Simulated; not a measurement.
# AlBH4O: results and run times by method

AlBH4O (SMILES O[BH][AlH2]) has 7 atoms, and is taken here as neutral and with spin multiplicity 3, which need not be its ground state. A run at the r²SCANh/cc-pVTZ level (150 basis functions) needed 5.5 s, on 2 threads of an AMD EPYC 9R45 (Zen 5). Every run below took under ten seconds.

Neighbour distances include: Al–B 2.15 Å, B–O 1.36 Å, Al–H 1.60 Å, O–H 0.96 Å. Single point with forces, run with an electronic-structure code. Settings: cc-pVTZ (150 functions); unrestricted. r²SCANh took 5.5 s on 2 threads of an AMD EPYC 9R45 (Zen 5). Result: energy −344.73552 hartree, dipole 2.74 D.

Another geometry was used too. Neighbour distances include: Al–B 2.14 Å, B–O 1.26 Å, Al–H 1.49 to 1.58 Å, O–H 1.12 Å. The geometry need not be a minimum. Single point, run with an electronic-structure code. Settings: def2-TZVPD (156 functions); unrestricted. revPBE took 3.0 s on 2 threads of an AMD EPYC 9R45 (Zen 5). Result: energy −344.72786 hartree.

The r²SCANh/cc-pVTZ run was launched with `dft run in.yaml --threads 2 --pin off --events-out ev --progress --plain --max-ram 4352MiB`.

Each time is the wall time of a single run on a host shared with other jobs, which makes it rough. The times of the program are those of a development build of December 2026. Unless noted, its times include a search for a lower state from other starts. Results belong to these settings; their convergence is not shown here.
